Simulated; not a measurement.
What PBE and CCSD(T) cost for C2H8AlNSi

C2H8AlNSi has 13 atoms, and is taken here as neutral and with spin multiplicity 1. A run at the CCSD(T)/def2-TZVPP level (289 basis functions) finished in 3.0 min, on 4 threads of an Arm Neoverse V1. Every run below took under five minutes.

Neighbour distances include: Al–Si 2.47 Å, Al–N 2.05 Å, Si–C 1.95 Å, C–N 1.26 to 1.46 Å. Single points, run with an electronic-structure code. Each one ran with 4 threads of an Arm Neoverse V1.

Method     Basis                       Energy (hartree)  Correlation energy (hartree)  HOMO–LUMO gap (eV)  Dipole (D)  Wall time  Notes
PBE-D4     def2-TZVPP (289 functions)  −667.28176        –                             2.76                3.90        3.4 s      also forces
r²SCAN-D4  def2-TZVPP (289 functions)  −667.60588        –                             3.14                4.03        6.5 s      also forces
PBE0-D4    def2-TZVPP (289 functions)  −667.34693        –                             4.77                –           4.0 s
ωB97M-V    def2-TZVPP (289 functions)  −667.62820        –                             8.90                4.13        15 s       also forces
ωB97X-V    def2-TZVPP (289 functions)  −667.61381        –                             9.23                –           11 s
B2PLYP     def2-TZVPP (289 functions)  −667.37830        –                             –                   –           7.5 s      13 frozen orbitals
MP2        def2-QZVPP (551 functions)  −666.55249        −0.79804                      –                   –           31 s       13 frozen orbitals
CCSD(T)    def2-TZVPP (289 functions)  −666.57201        −0.83955                      –                   –           3.0 min    13 frozen orbitals

On like hardware and at like settings, r²SCAN-D4/def2-TZVPP took about 1.9 times as long as PBE-D4/def2-TZVPP, and ωB97M-V/def2-TZVPP about 4.4 times. No ratio to PBE-D4/def2-TZVPP is drawn for the other higher levels, since the runs differ in settings.

The CCSD(T)/def2-TZVPP run was launched with:
    dft run in.yaml --threads 4 --pin off --events-out ev --progress --plain --max-ram 10444MiB

Each time is the wall time of a single run on a shared host, where other jobs can slow it. The program was a development build of December 2026, and later builds may differ in speed. Unless noted, its times include a search for a lower state from other starts. The results hold for the settings shown, and need not be converged.
